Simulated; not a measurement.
# How long does CCSD(T) take for BSiH2F?

BSiH2F (SMILES F[BH-]=[SiH]) has 5 atoms, and is taken here with a charge of −1 and with spin multiplicity 2. A run at the CCSD(T)/def2-SVPD level (83 basis functions) needed 11 s, on 1 thread of an Intel Xeon 6975P-C (Granite Rapids). Every run below took under a minute.

Neighbour distances: B–Si 2.01 Å, B–F 1.40 Å, Si–H 1.57 Å, B–H 1.24 Å. Single points, run with an electronic-structure code. Settings: unrestricted. Each run used 1 thread of an Intel Xeon 6975P-C (Granite Rapids).
- PBE0 (def2-TZVPD, 138 functions; also forces): 4.8 s; energy −415.20875 hartree
- MP2 (def2-TZVPPD, 159 functions; 7 frozen orbitals): 6.6 s; energy −414.74782 hartree, correlation energy −0.46641 hartree
- CCSD(T) (def2-SVPD, 83 functions; 7 frozen orbitals): 11 s; energy −414.45455 hartree, correlation energy −0.42234 hartree

No ratio to PBE0/def2-TZVPD is drawn for MP2/def2-TZVPPD or CCSD(T)/def2-SVPD, since the runs differ in settings.

Another geometry was used too. Neighbour distances: B–Si 1.71 Å, B–F 1.27 Å, Si–H 1.27 Å, B–H 1.17 Å. Single point, run with an electronic-structure code. Settings: def2-SVPD (83 functions); unrestricted; no search from other starts. r²SCAN-D4 took 2.0 s on 1 thread of an Intel Xeon 6975P-C (Granite Rapids). Result: energy −415.04683 hartree.

The highest filled level lies above zero in at least one run, where the extra charge is then held only by the finite basis.

The CCSD(T)/def2-SVPD run was launched with `dft run input.yaml --threads 1 --pin off --max-ram 2610MiB --events-out events.jsonl --progress --plain --runs-dir runs`.

Each time is the wall time of a single run on a shared host, where other jobs can slow it. The times of the program are those of a development build of December 2026. Unless noted, its times include a search for a lower state from other starts. Results belong to these settings; their convergence is not shown here.
